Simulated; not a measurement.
# How long does r²SCAN take for Si3H3O?

Si3H3O (SMILES [SiH]O[Si]=[SiH2]) has 7 atoms, and is taken here as neutral and with spin multiplicity 2. A run at the r²SCAN-D4/def2-SVP level (83 basis functions) finished in 4.5 s, on 2 threads of an AMD EPYC 7R43 (Zen 3).

Neighbour distances: Si–Si 2.21 Å, Si–O 1.62 to 1.65 Å, Si–H 1.48 to 1.50 Å. Single points, computed with an electronic-structure code. Settings: unrestricted. Each run used 2 threads of an AMD EPYC 7R43 (Zen 3).

| Method | Basis | Energy (hartree) | Wall time | Notes |
| --- | --- | --- | --- | --- |
| r²SCAN-D4 | def2-SVP (83 functions) | −944.97289 | 4.5 s | no search from other starts |
| HF | STO-3G (35 functions) | −932.27459 | 1.0 s |  |

No cost ratio is given, since the runs differ in settings.

The r²SCAN-D4/def2-SVP run was launched with `dft run input.yaml --threads 2 --pin off --max-ram 4350MiB --events-out events.jsonl --progress --plain --runs-dir runs`.

Each time is the wall time of a single run on a shared host, where other jobs can slow it. The program was a development build of December 2026, and later builds may differ in speed. Unless noted, its times include a search for a lower state from other starts. Results belong to these settings; their convergence is not shown here.
